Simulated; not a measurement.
The cost of calculations on Ta8SiN6

The system is a supercell of composition Ta8SiN6. A run at the r²SCAN level (15 atoms, 4×4×4 k mesh) took 10 s, on 8 threads of an Intel Xeon Platinum 8488C (Sapphire Rapids). Every run below took under a minute.

Cell: 15 atoms, edges of 6.245 Å, angles of 60°, 11.48 Å³ per atom. Single points with forces, run with an electronic-structure code. Settings: a 4×4×4 k mesh; no spin polarisation. Each one ran with 8 threads of an Intel Xeon Platinum 8488C (Sapphire Rapids).

Method  Basis                         Gap (eV)  Largest force (eV/Å)  Wall time
LDA     PAW (an earlier set), 420 eV  none      0.303                 5.3 s
PBEsol  PAW (an earlier set), 420 eV  none      0.216                 6.1 s
r²SCAN  PAW (an earlier set), 500 eV  none      0.361                 10 s

No ratio to LDA is drawn for r²SCAN, since the runs differ in settings.

The r²SCAN run was launched with:
    dft run input.yaml --threads 8 --pin off --max-ram 19783MiB --backend cpu --events-out ev --progress --plain --runs-dir out

Times are wall-clock times, each measured once on a shared host, where other jobs can slow it. The times of the program are those of a development build of December 2026. The results hold for the settings shown, and need not be converged.
